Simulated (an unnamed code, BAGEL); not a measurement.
# The cost of calculations on BSiNH6O

BSiNH6O (SMILES NBO[SiH3]) has 10 atoms, and is taken here as neutral and with spin multiplicity 3, which need not be its ground state. A run at the r²SCAN0/ANO-RCC-VTZP level (208 basis functions) finished in 55 s in the unnamed code, on 2 threads of an AMD EPYC 7R13 (Zen 3). Every run below took under a minute.

Neighbour distances include: Si–O 1.64 Å, B–O 1.37 Å, B–N 1.40 Å, Si–H 1.48 to 1.49 Å. Single point, computed with the unnamed code. Settings: ANO-RCC-VTZP (208 functions); unrestricted. r²SCAN0 took 55 s on 2 threads of an AMD EPYC 7R13 (Zen 3). Result: energy −448.46013 hartree.

Neighbour distances include: Si–O 1.64 Å, B–O 1.37 Å, B–N 1.40 Å, Si–H 1.48 to 1.49 Å. Single point, run with BAGEL 1.2.2. Settings: def2-SVP (90 functions); restricted open-shell; density fitting with qzvpp-jkfit. HF took 2.6 s on 1 thread of an Arm Neoverse V2. Result: energy −446.09708 hartree, dipole 6.05 D.

The r²SCAN0/ANO-RCC-VTZP run was launched with `dft run in.yaml --threads 2 --pin off --events-out ev --progress --plain --max-ram 22528MiB --backend cpu`.

Times are wall-clock times, each measured once on a host shared with other jobs, which makes it rough. The unnamed code was a development build of December 2026, and later builds may differ in speed. Unless noted, its times include a search for a lower state from other starts. The results hold for the settings shown, and need not be converged.
